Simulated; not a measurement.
# Timings for CH3BCl: PBE, CCSD(T) and more

CH3BCl has 6 atoms, and is taken here with a charge of −1 and with spin multiplicity 1. A run at the CCSD(T)/def2-TZVPPD level (176 basis functions) finished in 17 s, on 2 threads of an AMD EPYC 9R45 (Zen 5). Every run below took under a minute.

Neighbour distances: C–Cl 1.92 Å, B–Cl 1.71 Å, C–H 1.11 Å. No bond of normal length joins CH2BCl and H, which come within 2.20 Å. Single points, run with an electronic-structure code. Settings: def2-TZVPPD (176 functions). Hardware for each run: 2 threads of an AMD EPYC 9R45 (Zen 5).

| Method | Energy (hartree) | Correlation energy (hartree) | HOMO–LUMO gap (eV) | Wall time | Notes |
| --- | --- | --- | --- | --- | --- |
| PBE-D4 | −524.44324 | – | – | 1.3 s |  |
| r²SCAN-D4 | −524.63981 | – | – | 1.8 s |  |
| B3LYP-D4 | −524.74751 | – | – | 1.5 s |  |
| PBE0-D4 | −524.47008 | – | 2.13 | 1.3 s |  |
| ωB97M-V | −524.64315 | – | – | 3.4 s |  |
| CCSD(T) | −524.06431 | −0.56273 | – | 17 s | 7 frozen orbitals |

On like hardware and at like settings, r²SCAN-D4 took about 1.4 times as long as PBE-D4, ωB97M-V about 2.6 times and CCSD(T) about 13 times. The T1 diagnostic reaches 0.062, so coupled cluster is less dependable here than usual.

The CCSD(T) run was launched with `dft run in.yaml --threads 2 --pin off --events-out ev --progress --plain --max-ram 4352MiB`.

Times are wall-clock times, each measured once on a host shared with other jobs, which makes it rough. The times of the program are those of a development build of December 2026. Unless noted, its times include a search for a lower state from other starts. The results hold for the settings shown, and need not be converged.
